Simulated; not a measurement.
Ga12P10Br6 at 3 levels of theory: results, times and hardware

Ga12P10Br6 has 28 atoms, and is taken here with a charge of +1 and with spin multiplicity 2. A run at the PBE0-D4/def2-TZVP level (1234 basis functions) took 53 s, on one NVIDIA H100 GPU and 11 threads of an AMD EPYC 7R13 (Zen 3). Every run below took under a minute.

Neighbour distances: Ga–Br 2.32 to 2.74 Å, Ga–Ga 2.79 to 3.03 Å, Ga–P 2.21 to 2.49 Å. Single points, run with an electronic-structure code. Settings: def2-TZVP (1234 functions); unrestricted; no search from other starts; density fitting. Hardware for each run: one NVIDIA H100 GPU and 11 threads of an AMD EPYC 7R13 (Zen 3).

Method      Energy (hartree)  Wall time  Notes
PBE-D4      −41950.46266      19 s       started from an earlier run
PBE0-D4     −41951.70251      53 s
r²SCAN0-D4  −41956.87929      56 s       started from an earlier run

No ratio to PBE-D4 is drawn for PBE0-D4 or r²SCAN0-D4, because of different settings or a start from an earlier run.

The PBE0-D4 run was launched with:
    dft run in.yaml --threads 11 --pin off --events-out ev --progress --plain --max-ram 174080MiB --backend cuda --devices 0, --max-vram 75GiB

Each time is the wall time of a single run on a shared host, where other jobs can slow it. The program was a development build of December 2026, and later builds may differ in speed. The results hold for the settings shown, and need not be converged.
